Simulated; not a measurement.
# Timings for Ba27Ti27HO81: PBEsol and HSE06

The system is a supercell of composition Ba27Ti27HO81 with a charge of −1 per cell. A run at the HSE06 level (136 atoms, 1×1×1 shifted k mesh) finished in 4.2 min, on one NVIDIA H100 GPU and 4 threads of an AMD EPYC 7R13 (Zen 3). Every run below took under five minutes.

Cell: 136 atoms, edges of 11.911 Å, angles of 90°, 12.42 Å³ per atom. Single point with forces, populations, fields on a grid and analysis of states, computed with an electronic-structure code. Settings: plane waves to 420 eV with PAW; a 1×1×1 shifted k mesh; no spin polarisation; symmetry off. HSE06 took 4.2 min on one NVIDIA H100 GPU and 4 threads of an AMD EPYC 7R13 (Zen 3). Result: gap 0.20 eV, largest force 0.890 eV/Å.

At one k point in this cell, the results of HSE06 may be off. The forces show that the atoms are well away from equilibrium.

Starting cell: 136 atoms, edges of 11.911 Å, angles of 90°, 12.42 Å³ per atom. Its atoms' positions may differ from those above. Relaxation of the atoms, computed with an electronic-structure code. Further output: populations. Settings: plane waves to 420 eV with PAW; a 1×1×1 shifted k mesh; no spin polarisation; symmetry off. PBEsol took 72 s on one NVIDIA H100 GPU and 4 threads of an AMD EPYC 7R13 (Zen 3). Result: gap 0.07 eV.

The HSE06 run was launched with `dft run in.yaml --threads 4 --pin off --max-ram 42750MiB --runs-dir r --events-out ev --progress --plain --backend cuda --devices 0, --max-vram 37GiB`.

Each time is the wall time of a single run on a host shared with other jobs, which makes it rough. Other jobs may have used the GPU too. The program was a development build of December 2026, and later builds may differ in speed. Gaps lie between the cell's highest filled and lowest empty level on the k mesh. The results hold for the settings shown, and need not be converged.
